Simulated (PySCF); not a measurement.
# The cost of calculations on C10H21Cl2OP

C10H21Cl2OP (SMILES O=[PH](CCCCCCl)CCCCCCl) has 35 atoms, and is taken here as neutral and with spin multiplicity 1. An NMR calculation at the PBE0/pcSseg-1 level (364 basis functions) needed 1.9 min in PySCF, on 1 thread of an AMD EPYC 9R45 (Zen 5). Every run below took under five minutes.

Neighbour distances include: P–O 1.50 Å, C–Cl 1.79 Å, C–P 1.82 Å, C–C 1.51 to 1.53 Å. NMR calculations, run with PySCF 2.14.0 (with in-house routines). Settings: pcSseg-1 (364 functions); density fitting. Each run used 1 thread of an AMD EPYC 9R45 (Zen 5).

| Method | Mean C shielding (ppm) | Mean H shielding (ppm) | HOMO–LUMO gap (eV) | Wall time |
| --- | --- | --- | --- | --- |
| KT3 | 147.0 | 29.21 | 5.83 | 2.0 min |
| PBE0 | 150.4 | 29.22 | 8.33 | 1.9 min |

No ratio is drawn from the two times, since the runs differ in settings.

Each time is the wall time of a single run on a shared host, where other jobs can slow it. The results hold for the settings shown, and need not be converged.
